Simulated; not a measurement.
# What PBE and r²SCAN cost for Zr3Sn

The system is a crystal of composition Zr3Sn. A relaxation of cell and atoms at the r²SCAN level (8 atoms, 6×6×6 k mesh) needed 49 s, on 2 threads of an Intel Xeon Platinum 8488C (Sapphire Rapids). Every run below took under five minutes.

Starting cell: 8 atoms, space group Pm-3n, edges of 5.630 Å, angles of 90°, 22.31 Å³ per atom. Relaxations of cell and atoms, run with an electronic-structure code. Settings: no spin polarisation.
- PBE (plane waves to 420 eV with PAW; 8×8×8 mesh): 3.2 min on 1 thread of an Intel Xeon at 2.5 GHz (Skylake/Cascade Lake); relaxed volume 22.42 Å³/atom, no gap
- r²SCAN (plane waves to 500 eV with PAW (an earlier set); 6×6×6 mesh): 49 s on 2 threads of an Intel Xeon Platinum 8488C (Sapphire Rapids); relaxed volume 22.40 Å³/atom, no gap

No cost ratio is given, since the runs differ in hardware and settings.

The r²SCAN run was launched with `dft run input.yaml --threads 2 --pin off --max-ram 5632MiB --backend cpu --events-out ev --progress --plain --runs-dir out`.

Times are wall-clock times, each measured once on a host shared with other jobs, which makes it rough. The times of the program are those of a development build of December 2026. Results belong to these settings; their convergence is not shown here.
